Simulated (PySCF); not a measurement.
# C4H15ClN2Si3 at 2 levels of theory: results, times and hardware

C4H15ClN2Si3 (SMILES C=C[SiH](C)N[SiH](Cl)N[SiH2]C) has 25 atoms, and is taken here as neutral and with spin multiplicity 1. An NMR calculation at the PBE0/6-31G* level (186 basis functions) took 35 s in PySCF, on 1 thread of an Arm Neoverse V2.

Neighbour distances include: Si–Cl 2.02 Å, Si–N 1.72 to 1.74 Å, Si–C 1.89 to 1.90 Å, C–C 1.32 Å. NMR calculation, run with PySCF 2.14.0 (with in-house routines). Settings: 6-31G* (186 functions); density fitting. PBE0 took 35 s on 1 thread of an Arm Neoverse V2. Result: mean C shielding 131.6 ppm, mean H shielding 29.55 ppm, HOMO–LUMO gap 7.18 eV.

Another geometry was used too. Neighbour distances include: Si–Cl 2.01 Å, Si–N 1.75 to 1.76 Å, Si–C 1.89 to 1.91 Å, C–C 1.34 Å. NMR calculation, run with PySCF 2.14.0 (with in-house routines). Settings: 6-31G* (186 functions); density fitting. KT3 took 54 s on 1 thread of an Arm Neoverse V2. Result: mean C shielding 132.1 ppm, mean H shielding 29.80 ppm, HOMO–LUMO gap 4.82 eV.

Times are wall-clock times, each measured once on a shared host, where other jobs can slow it. Results belong to these settings; their convergence is not shown here.
